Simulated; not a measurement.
# C12H11IO: results and run times by method

C12H11IO has 25 atoms, and is taken here as neutral and with spin multiplicity 3, which need not be its ground state. A run at the PBE0-D4/def2-SVP level (263 basis functions) needed 21 s, on 4 threads of an Arm Neoverse V2. Every run below took under a minute.

Neighbour distances include: O–I 2.14 Å, C–I 2.25 Å, C–C 1.40 to 1.41 Å, O–H 0.98 Å. Single points, run with an electronic-structure code. Settings: def2-SVP (263 functions); unrestricted; no search from other starts; core potential. Hardware for each run: 4 threads of an Arm Neoverse V2.
- PBE-D4 (started from an earlier run): 9.5 s; energy −835.56579 hartree
- PBE0-D4: 21 s; energy −835.61958 hartree

No cost ratio is given, since the runs differ in settings.

The PBE0-D4 run was launched with `dft run in.yaml --threads 4 --pin off --events-out ev --progress --plain --max-ram 6963MiB`.

Each time is the wall time of a single run on a host shared with other jobs, which makes it rough. The times of the program are those of a development build of December 2026. Results belong to these settings; their convergence is not shown here.
